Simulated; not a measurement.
# C5H4F3NO at 4 levels of theory: results, times and hardware

C5H4F3NO (SMILES Nc1occc1C(F)(F)F) has 14 atoms, and is taken here as neutral and with spin multiplicity 1. A run at the CCSD(T)/def2-SVP level (160 basis functions) finished in 3.0 min, on 2 threads of an Arm Neoverse V2. Every run below took under five minutes.

Neighbour distances include: C–F 1.35 to 1.36 Å, C–O 1.35 to 1.38 Å, C–N 1.36 Å, C–C 1.36 to 1.48 Å. Single points, run with an electronic-structure code. Hardware for each run: 2 threads of an Arm Neoverse V2.

| Method | Basis | Energy (hartree) | Correlation energy (hartree) | HOMO–LUMO gap (eV) | Dipole (D) | Wall time | Notes |
| --- | --- | --- | --- | --- | --- | --- | --- |
| PBE0 | def2-SVPD (244 functions) | −621.37230 | – | 6.33 | 2.72 | 16 s | also forces |
| MP2 | def2-TZVPP (366 functions) | −621.50284 | −1.96059 | – | – | 25 s | 10 frozen orbitals |
| CCSD(T) | def2-SVP (160 functions) | −620.42756 | −1.62497 | – | – | 3.0 min | 10 frozen orbitals |

No ratio to PBE0/def2-SVPD is drawn for MP2/def2-TZVPP or CCSD(T)/def2-SVP, since the runs differ in settings.

Another geometry was used too. Neighbour distances include: C–F 1.34 to 1.35 Å, C–O 1.34 to 1.36 Å, C–N 1.36 Å, C–C 1.35 to 1.48 Å. Single point, computed with an electronic-structure code. Settings: def2-SVP (160 functions); no search from other starts. r²SCAN-D4 took 4.5 s on 2 threads of an Arm Neoverse V2. Result: energy −621.67537 hartree, HOMO–LUMO gap 4.80 eV.

The CCSD(T)/def2-SVP run was launched with `dft run input.yaml --threads 2 --pin off --max-ram 5220MiB --events-out events.jsonl --progress --plain --runs-dir runs`.

Times are wall-clock times, each measured once on a shared host, where other jobs can slow it. The times of the program are those of a development build of December 2026. Unless noted, its times include a search for a lower state from other starts. Results belong to these settings; their convergence is not shown here.
